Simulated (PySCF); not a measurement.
# C6H7NO2 at 2 levels of theory: results, times and hardware

C6H7NO2 (SMILES NC(=O)C12CC1C2C=O) has 16 atoms, and is taken here as neutral and with spin multiplicity 1. An NMR calculation at the PBE0/pcSseg-1 level (188 basis functions) finished in 34 s in PySCF, on 1 thread of an Arm Neoverse V1. Every run below took under a minute.

Neighbour distances include: C–O 1.20 to 1.21 Å, C–N 1.36 Å, C–C 1.47 to 1.52 Å, N–H 1.00 to 1.01 Å. NMR calculations, computed with PySCF 2.14.0 (with in-house routines). Settings: density fitting. Hardware for each run: 1 thread of an Arm Neoverse V1.

| Method | Basis | Mean C shielding (ppm) | Mean H shielding (ppm) | HOMO–LUMO gap (eV) | Wall time | Notes |
| --- | --- | --- | --- | --- | --- | --- |
| HCTH407 | def2-SVPD (242 functions) | 111.6 | 27.46 | 3.65 | 57 s |  |
| PBE0 | pcSseg-1 (188 functions) | 101.9 | 27.45 | 6.25 | 34 s | also field gradients and fields on a grid |

No ratio is drawn from the two times, since the runs differ in settings.

Times are wall-clock times, each measured once on a shared host, where other jobs can slow it. Results belong to these settings; their convergence is not shown here.
